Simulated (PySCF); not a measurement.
# C9H5F3O at 3 levels of theory: results, times and hardware

C9H5F3O (SMILES FC(F)(F)c1cc2ccccc2o1) has 18 atoms, and is taken here as neutral and with spin multiplicity 1. An NMR calculation at the B3LYP/pcSseg-1 level (246 basis functions) took 68 s in PySCF, on 1 thread of an Intel Xeon at 2.3 GHz. Every run below took under five minutes.

Neighbour distances: C–F 1.34 to 1.35 Å, C–O 1.35 to 1.36 Å, C–C 1.36 to 1.49 Å, C–H 1.07 to 1.08 Å. NMR calculations, computed with PySCF 2.14.0 (with in-house routines). Settings: pcSseg-1 (246 functions); density fitting. Hardware for each run: 1 thread of an Intel Xeon at 2.3 GHz.

| Method | Mean C shielding (ppm) | Mean H shielding (ppm) | HOMO–LUMO gap (eV) | Wall time | Notes |
| --- | --- | --- | --- | --- | --- |
| PBE | 51.0 | 24.00 | 3.97 | 96 s |  |
| B3LYP | 47.7 | 24.17 | 5.38 | 68 s |  |
| PBE0 | 53.8 | 23.91 | 5.76 | 86 s | also fields on a grid |

On like hardware and at like settings, B3LYP took about 0.71 times as long as PBE. A ratio under one can come from fewer iterations or a quieter host. No ratio to PBE is drawn for PBE0, since the runs differ in settings.

Each time is the wall time of a single run on a shared host, where other jobs can slow it. The results hold for the settings shown, and need not be converged.
